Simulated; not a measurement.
# How long does PBE0 take for YH3O3?

YH3O3 has 7 atoms, and is taken here as neutral and with spin multiplicity 1. A geometry optimisation at the PBE0-D4/def2-TZVP level (151 basis functions) finished in 19 s, on 4 threads of an Arm Neoverse V1. Every run below took under a minute.

Neighbour distances: Y–O 1.96 Å, Y–H 2.53 Å, O–H 0.97 Å. Single points, run with an electronic-structure code. Each one ran with 2 threads of an Arm Neoverse V2.
- r²SCAN-D4 (def2-SVP, 88 functions; no search from other starts; core potential): 1.4 s; energy −265.68271 hartree, HOMO–LUMO gap 4.96 eV
- HF (STO-3G, 45 functions): 0.24 s; energy −3520.89169 hartree

No cost ratio is given, since the runs differ in settings.

The starting geometry is the same as above. Geometry optimisation, computed with an electronic-structure code. Settings: def2-TZVP (151 functions); core potential. PBE0-D4 took 19 s on 4 threads of an Arm Neoverse V1. Result: energy −265.84647 hartree.

The PBE0-D4/def2-TZVP run was launched with `dft run in.yaml --threads 4 --pin off --events-out ev --progress --plain --max-ram 10444MiB`.

Each time is the wall time of a single run on a host shared with other jobs, which makes it rough. The program was a development build of December 2026, and later builds may differ in speed. Unless noted, its times include a search for a lower state from other starts. The results hold for the settings shown, and need not be converged.
